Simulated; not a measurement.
# C4H8BGa: results and run times by method

C4H8BGa (SMILES B[CH2][GaH][CH2]C#C) has 14 atoms, and is taken here as neutral and with spin multiplicity 1. A run at the CCSD(T)/def2-SVP level (142 basis functions) finished in 16 s, on 2 threads of an Intel Xeon 6975P-C (Granite Rapids). Every run below took under a minute.

Neighbour distances include: Ga–C 2.01 to 2.02 Å, C–C 1.23 to 1.45 Å, B–C 1.52 Å, Ga–H 1.58 Å. Single points, run with an electronic-structure code. Each one ran with 2 threads of an Intel Xeon 6975P-C (Granite Rapids).
- MP2 (def2-TZVPP, 315 functions; 14 frozen orbitals): 8.4 s; energy −2105.02562 hartree, correlation energy −0.98545 hartree
- CCSD(T) (def2-SVP, 142 functions; 14 frozen orbitals): 16 s; energy −2104.50904 hartree, correlation energy −0.91588 hartree

No ratio is drawn from the two times, since the runs differ in settings.

Another geometry was used too. Neighbour distances include: Ga–C 2.07 Å, C–C 1.20 to 1.44 Å, B–C 1.53 Å, Ga–H 1.62 Å. Single point, computed with an electronic-structure code. Settings: def2-SVP (142 functions); no search from other starts. r²SCAN-D4 took 1.6 s on 2 threads of an Intel Xeon 6975P-C (Granite Rapids). Result: energy −2106.33484 hartree, HOMO–LUMO gap 3.37 eV.

The CCSD(T)/def2-SVP run was launched with `dft run input.yaml --threads 2 --pin off --max-ram 5220MiB --events-out events.jsonl --progress --plain --runs-dir runs`.

Times are wall-clock times, each measured once on a shared host, where other jobs can slow it. The program was a development build of December 2026, and later builds may differ in speed. Unless noted, its times include a search for a lower state from other starts. Results belong to these settings; their convergence is not shown here.
